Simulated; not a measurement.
# Hf31WO64: results and run times by method

The system is a supercell of composition Hf31WO64. A run at the HSE06 level (96 atoms, 1×1×1 k mesh) took 1.7 min, on one NVIDIA H100 GPU and 4 threads of an AMD EPYC 7R13 (Zen 3), building on an earlier run.

Cell: 96 atoms, edges of 10.589, 11.438 and 10.203 Å, angles of 90°, 90° and 62.4°, 11.41 Å³ per atom. Single points with forces, run with an electronic-structure code. Settings: a 1×1×1 k mesh; spin-polarised; total moment held. Hardware for each run: one NVIDIA H100 GPU and 4 threads of an AMD EPYC 7R13 (Zen 3).
- PBE (plane waves to 420 eV with PAW (an earlier set); started from an earlier run): 12 s; gap 1.34 eV, largest force 0.023 eV/Å, net moment 2.00 μB
- r²SCAN (plane waves to 500 eV with PAW (an earlier set)): 9.4 s; gap 1.95 eV, largest force 0.148 eV/Å, net moment 2.00 μB
- HSE06 (plane waves to 420 eV with PAW (an earlier set); started from an earlier run; also populations, field gradients and analysis of states): 1.7 min; gap 3.07 eV, largest force 0.160 eV/Å, net moment 2.00 μB

No ratio to PBE is drawn for r²SCAN or HSE06, since the runs differ in settings. The gap is 1.73 eV wider with HSE06 than with PBE.

Each time is the wall time of a single run on a host shared with other jobs, which makes it rough. Other jobs may have used the GPU too. The times of the program are those of a development build of December 2026. With spin, its times can include a search for a lower state. Gaps lie between the cell's highest filled and lowest empty level on the k mesh. The results hold for the settings shown, and need not be converged.
